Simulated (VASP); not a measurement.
# KTi4Zn2 at 2 levels of theory: results, times and hardware

The system is a crystal of composition KTi4Zn2. A run at the r²SCAN level (7 atoms, 8×8×4 k mesh) took 20 min in VASP, with 1 MPI rank on an AMD EPYC (Zen 5).

Cell: 7 atoms, space group P-4m2, edges of 3.873, 3.873 and 10.627 Å, angles of 90°, 22.77 Å³ per atom. Single points with forces, stress and fields on a grid, run with VASP 6.6.1. Settings: an 8×8×4 k mesh. Each run used 1 MPI rank on an AMD EPYC (Zen 5).

| Method | Basis | Gap (eV) | Pressure (GPa) | Largest force (eV/Å) | Wall time | Notes |
| --- | --- | --- | --- | --- | --- | --- |
| PBE | PAW (K_sv, Ti_sv, Zn), 500 eV | none | 0.0 | 0.025 | 15 min | spin-polarised; also populations |
| r²SCAN | PAW (K_sv, Ti_sv, Zn), 550 eV | none | −1.0 | 0.087 | 20 min | no spin polarisation |

No ratio is drawn from the two times, since the runs differ in settings. The time of r²SCAN includes a first step with PBE, which took 5.9 min.

Each step of the r²SCAN run was launched with `mpirun -np 1 vasp_std > vasp.out`.

Times are wall-clock times, each measured once on a host shared with other jobs, which makes it rough. Results belong to these settings; their convergence is not shown here.
